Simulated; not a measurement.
# Ca2Hg at 2 levels of theory: results, times and hardware

The system is a crystal of composition Ca2Hg. A relaxation of cell and atoms at the r²SCAN level (12 atoms, 6×8×4 k mesh) needed 19 min, on 4 threads of an Intel Xeon at 2.5 GHz (Skylake/Cascade Lake).

Starting cell: 12 atoms, space group Pnma, edges of 7.741, 5.007 and 9.743 Å, angles of 90°, 31.47 Å³ per atom. Relaxations of cell and atoms, computed with an electronic-structure code. Settings: a 6×8×4 k mesh; no spin polarisation.
- PBE (plane waves to 420 eV with PAW): 9.8 min on 1 thread of an Arm Neoverse V2; relaxed volume 31.93 Å³/atom, no gap
- r²SCAN (plane waves to 500 eV with PAW): 19 min on 4 threads of an Intel Xeon at 2.5 GHz (Skylake/Cascade Lake); relaxed volume 31.24 Å³/atom, no gap

No ratio is drawn from the two times, since the runs differ in hardware and settings.

The r²SCAN run was launched with `dft run input.yaml --threads 4 --pin off --max-ram 8192MiB --backend cpu --events-out ev --progress --plain --runs-dir out`.

Each time is the wall time of a single run on a host shared with other jobs, which makes it rough. The program was a development build of December 2026, and later builds may differ in speed. Results belong to these settings; their convergence is not shown here.
